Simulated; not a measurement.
# Timings for C2H4ClFOSi: BLYP, CCSD(T) and more

C2H4ClFOSi has 10 atoms, and is taken here as neutral and with spin multiplicity 1. A run at the CCSD(T)/def2-TZVPP level (264 basis functions) needed 3.9 min, on 4 threads of an Arm Neoverse V1. Every run below took under five minutes.

Neighbour distances include: C–Cl 1.77 Å, Si–O 1.67 Å, Si–C 1.91 to 2.32 Å, C–F 1.36 Å. Single points, run with an electronic-structure code. Each run used 4 threads of an Arm Neoverse V1.

| Method | Basis | Energy (hartree) | Correlation energy (hartree) | HOMO–LUMO gap (eV) | Dipole (D) | Wall time | Notes |
| --- | --- | --- | --- | --- | --- | --- | --- |
| BLYP-D4 | def2-TZVPP (264 functions) | −1003.46308 | – | 5.06 | – | 2.4 s |  |
| revPBE-D4 | def2-TZVPP (264 functions) | −1003.30515 | – | 5.08 | – | 2.4 s |  |
| B97M-V | def2-TZVPP (264 functions) | −1003.25327 | – | 5.61 | – | 11 s |  |
| r²SCAN-D4 | def2-TZVPP (264 functions) | −1003.32770 | – | 5.65 | 0.87 | 5.5 s | also forces |
| HSE06-D4 | def2-TZVPP (264 functions) | −1002.94614 | – | 6.48 | – | 4.1 s |  |
| PBE0-D4 | def2-TZVPP (264 functions) | −1002.97247 | – | 7.26 | – | 3.6 s |  |
| r²SCANh-D4 | def2-TZVPP (264 functions) | −1003.31068 | – | 6.45 | – | 6.5 s |  |
| B2PLYP | def2-TZVPP (264 functions) | −1003.08318 | – | – | – | 7.0 s | 14 frozen orbitals |
| MP2 | def2-QZVPP (488 functions) | −1002.16201 | −1.20713 | – | – | 25 s | 14 frozen orbitals |
| RPA@PBE | def2-TZVPP (264 functions) | −1002.62244 | −1.77975 | – | – | 6.0 s | 14 frozen orbitals |
| CCSD(T) | def2-TZVPP (264 functions) | −1002.12269 | −1.20098 | – | – | 3.9 min | 14 frozen orbitals |

At the same numerical settings on the same kind of machine, B2PLYP/def2-TZVPP took about 3.0 times as long as BLYP-D4/def2-TZVPP, RPA@PBE/def2-TZVPP about 2.6 times and CCSD(T)/def2-TZVPP about 99 times. No ratio to BLYP-D4/def2-TZVPP is drawn for r²SCAN-D4/def2-TZVPP or MP2/def2-QZVPP, since the runs differ in settings.

The CCSD(T)/def2-TZVPP run was launched with `dft run in.yaml --threads 4 --pin off --events-out ev --progress --plain --max-ram 10444MiB`.

Each time is the wall time of a single run on a host shared with other jobs, which makes it rough. The times of the program are those of a development build of December 2026. Unless noted, its times include a search for a lower state from other starts. The results hold for the settings shown, and need not be converged.
